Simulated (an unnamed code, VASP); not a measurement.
SnSeS: PBEsol and r²SCAN

The system is a crystal of composition SnSeS. A relaxation of cell and atoms at the r²SCAN+rVV10 level (6 atoms, 6×4×4 k mesh) took 6.7 min in the unnamed code, on 2 threads of an Intel Xeon at 2.5 GHz (Skylake/Cascade Lake).

Starting cell: 6 atoms, space group Pmmn, edges of 3.758, 5.199 and 7.694 Å, angles of 90°, 25.05 Å³ per atom. Relaxation of cell and atoms, computed with the unnamed code. Further output: fields on a grid. Settings: plane waves to 500 eV with PAW; a 6×4×4 k mesh; no spin polarisation. r²SCAN+rVV10 took 6.7 min on 2 threads of an Intel Xeon at 2.5 GHz (Skylake/Cascade Lake). Result: relaxed volume 25.31 Å³/atom, gap 0.32 eV.

Starting cell: 6 atoms, space group Pmmn, edges of 3.771, 4.344 and 9.514 Å, angles of 90°, 25.98 Å³ per atom. Relaxation of cell and atoms, computed with VASP 6.6.1. Settings: plane waves to 500 eV with PAW (S, Se, Sn_d); a 6×6×2 k mesh; no spin polarisation; PBEsol. Result: relaxed volume 24.79 Å³/atom, gap 0.02 eV.

The r²SCAN+rVV10 run was launched with:
    dft run input.yaml --threads 2 --pin off --max-ram 2211MiB --backend cpu --events-out ev --progress --plain --runs-dir out

Each time is the wall time of a single run on a shared host, where other jobs can slow it. The unnamed code was a development build of December 2026, and later builds may differ in speed. Gaps are read on the k mesh, which can miss the band edges. The results hold for the settings shown, and need not be converged.
